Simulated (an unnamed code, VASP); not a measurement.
# Timings for AlSn: PBE, B3LYP and more

The system is a crystal of composition AlSn. A relaxation of cell and atoms at the B3LYP level (2 atoms, 4×4×4 k mesh) finished in 51 s in the unnamed code, on one NVIDIA H100 GPU and 2 threads of an AMD EPYC 7R13 (Zen 3).

Starting cell: 2 atoms, space group P-6m2, edges of 4.198, 4.198 and 3.307 Å, angles of 90°, 90° and 120°, 25.24 Å³ per atom. Relaxations of cell and atoms, computed with the unnamed code. Settings: no spin polarisation.

| Method | Basis | k mesh | Relaxed volume (Å³/atom) | Gap (eV) | Wall time | Hardware | Notes |
| --- | --- | --- | --- | --- | --- | --- | --- |
| PBE | PAW, 420 eV | 7×7×8 | 25.35 | none | 7.5 s | 2 threads, Arm Neoverse V1 |  |
| r²SCAN | PAW, 500 eV | 7×7×8 | 24.76 | none | 13 s | 2 threads, AMD EPYC 7R43 (Zen 3) | also fields on a grid |
| HF | PAW, 420 eV | 4×4×4 | 27.02 | none | 45 s | 1 × NVIDIA H100 + 2 threads, AMD EPYC 7R13 (Zen 3) |  |
| B3LYP | PAW, 420 eV | 4×4×4 | 25.73 | none | 51 s | 1 × NVIDIA H100 + 2 threads, AMD EPYC 7R13 (Zen 3) | also fields on a grid |
| HSE06 | PAW, 420 eV | 4×4×4 | 24.32 | none | 57 s | 1 × NVIDIA H100 + 2 threads, AMD EPYC 7R13 (Zen 3) |  |
| PBE0 | PAW, 420 eV | 4×4×4 | 24.25 | none | 39 s | 1 × NVIDIA H100 + 2 threads, AMD EPYC 7R13 (Zen 3) | also fields on a grid |

No ratio to PBE is drawn for the higher levels, since the runs differ in hardware and settings.

The cell is the same as at the start above. Single points with forces and stress, run with VASP 6.6.1. Settings: plane waves to 520 eV with PAW (Al, Sn_d); no spin polarisation. Each run used 1 MPI rank on an Intel Xeon Platinum 8259CL (Cascade Lake).

| Method | k mesh | Gap (eV) | Pressure (GPa) | Notes |
| --- | --- | --- | --- | --- |
| PBE | 6×6×7 | none | −0.3 |  |
| r²SCAN | 7×7×8 | none | −1.2 |  |
| HSE06 | 4×4×6 | none | −1.2 | also fields on a grid |

Each step of the HSE06 (VASP) run was launched with `mpirun -np 1 vasp_std > vasp.out`.

Each time is the wall time of a single run on a shared host, where other jobs can slow it. Other jobs may have used the GPU too. The unnamed code was a development build of December 2026, and later builds may differ in speed. The 4×4×4 mesh is coarse, and a denser one would cost more. Results belong to these settings; their convergence is not shown here.
